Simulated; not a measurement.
# Timings for Si2OBrF: r²SCAN, CCSD(T) and more

Si2OBrF (SMILES F[Si](Br)O[Si]) has 5 atoms, and is taken here as neutral and with spin multiplicity 3, which need not be its ground state. A run at the CCSD(T)/def2-SVP level (96 basis functions) needed 2.6 min, on 1 thread of an AMD EPYC (Zen 3). Every run below took under five minutes.

Neighbour distances: Si–Br 2.25 Å, Si–F 1.62 Å, Si–O 1.65 to 1.69 Å. Single points, run with an electronic-structure code. Settings: unrestricted. Each run used 1 thread of an AMD EPYC (Zen 3).

| Method | Basis | Energy (hartree) | Correlation energy (hartree) | Wall time | Notes |
| --- | --- | --- | --- | --- | --- |
| MP2 | def2-TZVPP (194 functions) | −3325.71483 | −0.91470 | 2.5 min | 21 frozen orbitals |
| CCSD(T) | def2-SVP (96 functions) | −3324.80148 | −0.76012 | 2.6 min | 21 frozen orbitals |

No ratio is drawn from the two times, since the runs differ in settings.

Another geometry was used too. Neighbour distances: Si–Br 2.23 Å, Si–F 1.62 Å, Si–O 1.59 to 1.68 Å. Single point, computed with an electronic-structure code. Settings: def2-SVP (96 functions); unrestricted; no search from other starts. r²SCAN-D4 took 25 s on 1 thread of an AMD EPYC (Zen 3). Result: energy −3327.50720 hartree.

The CCSD(T)/def2-SVP run was launched with `dft run input.yaml --threads 1 --pin off --max-ram 2610MiB --events-out events.jsonl --progress --plain --runs-dir runs`.

Times are wall-clock times, each measured once on a host shared with other jobs, which makes it rough. The times of the program are those of a development build of December 2026. Unless noted, its times include a search for a lower state from other starts. Results belong to these settings; their convergence is not shown here.
